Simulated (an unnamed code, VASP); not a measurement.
# Be2Sc at 2 levels of theory: results, times and hardware

The system is a crystal of composition Be2Sc. A relaxation of cell and atoms at the r²SCAN level (3 atoms, 6×6×6 k mesh) finished in 6.7 s in the unnamed code, on 1 thread of an Intel Xeon 6975P-C (Granite Rapids).

Starting cell: 3 atoms, space group Fm-3m, edges of 3.627 Å, angles of 60°, 11.25 Å³ per atom. Relaxation of cell and atoms, computed with the unnamed code. Settings: plane waves to 500 eV with PAW; a 6×6×6 k mesh; no spin polarisation. r²SCAN took 6.7 s on 1 thread of an Intel Xeon 6975P-C (Granite Rapids). Result: relaxed volume 17.24 Å³/atom, no gap.

Another cell: 3 atoms, space group Fm-3m, edges of 3.848 Å, angles of 60°, 13.43 Å³ per atom. Single point, run with VASP 6.6.1. Settings: plane waves to 520 eV with PAW (Be, Sc_sv); a 14×14×14 k mesh; no spin polarisation; PBE with 1 MPI rank on an Intel Xeon Platinum 8259CL (Cascade Lake). Result: no gap, pressure 19.7 GPa.

The r²SCAN run was launched with `dft run input.yaml --threads 1 --pin off --max-ram 2560MiB --backend cpu --events-out ev --progress --plain --runs-dir out`.

Each time is the wall time of a single run on a host shared with other jobs, which makes it rough. The times of the unnamed code are those of a development build of December 2026. Results belong to these settings; their convergence is not shown here.
